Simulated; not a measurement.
# Mg15CdO16 at 2 levels of theory: results, times and hardware

The system is a periodic cell of composition Mg15CdO16. A run at the HSE06+SOC level (128 atoms, 1×1×1 k mesh) finished in 7.4 min, on one NVIDIA GB300 GPU and 8 threads of an Arm Neoverse V2.

Cell: 128 atoms, space group Imm2, edges of 12.029 Å, angles of 60°, 9.62 Å³ per atom. Single point with forces, populations and analysis of states, run with an electronic-structure code. Settings: plane waves to 420 eV with PAW; a 1×1×1 k mesh; noncollinear spin. HSE06+SOC took 7.4 min on one NVIDIA GB300 GPU and 8 threads of an Arm Neoverse V2. Result: gap 5.14 eV, largest force 0.135 eV/Å.

Starting cell: 128 atoms, edges of 12.001 Å, angles of 60°, 9.55 Å³ per atom. Relaxation of the atoms and part of the cell, run with an electronic-structure code. Further output: populations. Settings: plane waves to 420 eV with PAW; a 1×1×1 shifted k mesh; no spin polarisation. PBEsol took 11 s on one NVIDIA GB300 GPU and 8 threads of an Arm Neoverse V2. Result: relaxed volume 9.62 Å³/atom, gap 3.89 eV.

The HSE06+SOC run was launched with `dft run in.yaml --threads 8 --pin off --max-ram 118750MiB --runs-dir r --events-out ev --progress --plain --backend cuda --devices 0,`.

Each time is the wall time of a single run on a shared host, where other jobs can slow it. Other jobs may have used the GPU too. The program was a development build of December 2026, and later builds may differ in speed. With spin, its times can include a search for a lower state. Gaps are read on the k mesh, which can miss the band edges. Results belong to these settings; their convergence is not shown here.
